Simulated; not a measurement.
# The cost of calculations on SiH3Te

SiH3Te (SMILES [SiH3][Te]) has 5 atoms, and is taken here as neutral and with spin multiplicity 2. A run at the CCSD(T)/def2-QZVPP level (242 basis functions) took 10 s, on one NVIDIA H100 GPU and 2 threads of an AMD EPYC 7R13 (Zen 3).

Neighbour distances: Si–Te 2.48 Å, Si–H 1.48 to 1.49 Å. Single points, run with an electronic-structure code. Settings: unrestricted; core potential.

| Method | Basis | Energy (hartree) | Correlation energy (hartree) | Dipole (D) | Wall time | Hardware | Notes |
| --- | --- | --- | --- | --- | --- | --- | --- |
| LDA | def2-TZVPP (134 functions) | −557.73322 | – | – | 3.0 s | 2 threads, AMD EPYC 7R13 (Zen 3) |  |
| BLYP-D4 | def2-TZVPP (134 functions) | −559.26752 | – | – | 7.0 s | 2 threads, AMD EPYC 7R13 (Zen 3) |  |
| B97M-V | def2-TZVPP (134 functions) | −559.23352 | – | – | 31 s | 2 threads, AMD EPYC 7R13 (Zen 3) |  |
| r²SCAN-D4 | def2-TZVPP (134 functions) | −559.39799 | – | 0.57 | 25 s | 2 threads, AMD EPYC 7R13 (Zen 3) | also forces |
| HSE06-D4 | def2-TZVPP (134 functions) | −559.20093 | – | – | 13 s | 2 threads, AMD EPYC 7R13 (Zen 3) |  |
| LC-ωPBE | def2-TZVPP (134 functions) | −559.26513 | – | – | 7.5 s | 2 threads, AMD EPYC 7R13 (Zen 3) |  |
| PBE0-D4 | def2-TZVPP (134 functions) | −559.20973 | – | – | 11 s | 2 threads, AMD EPYC 7R13 (Zen 3) |  |
| B2PLYP | def2-TZVPP (134 functions) | −559.01928 | – | – | 9.5 s | 2 threads, AMD EPYC 7R13 (Zen 3) | 9 frozen orbitals |
| RPA@PBE | def2-TZVPP (134 functions) | −558.50370 | −0.82892 | – | 11 s | 2 threads, AMD EPYC 7R13 (Zen 3) | 9 frozen orbitals |
| CCSD(T) | def2-TZVPP (134 functions) | −558.28901 | −0.58253 | – | 6.0 s | 1 × NVIDIA H100 + 2 threads, AMD EPYC 7R13 (Zen 3) | 9 frozen orbitals |
| CCSD(T) | def2-QZVPP (242 functions) | −558.45070 | −0.73338 | – | 10 s | 1 × NVIDIA H100 + 2 threads, AMD EPYC 7R13 (Zen 3) | 9 frozen orbitals |

No ratio to LDA/def2-TZVPP is drawn for the higher levels, because of different hardware or settings or searches for a lower state.

The CCSD(T)/def2-QZVPP run was launched with `dft run in.yaml --threads 2 --pin off --events-out ev --progress --plain --max-ram 22528MiB --backend cuda --devices 0, --max-vram 18GiB`.

Times are wall-clock times, each measured once on a host shared with other jobs, which makes it rough. Other jobs may have used the GPU too. The program was a development build of December 2026, and later builds may differ in speed. Unless noted, its times include a search for a lower state from other starts. The results hold for the settings shown, and need not be converged.
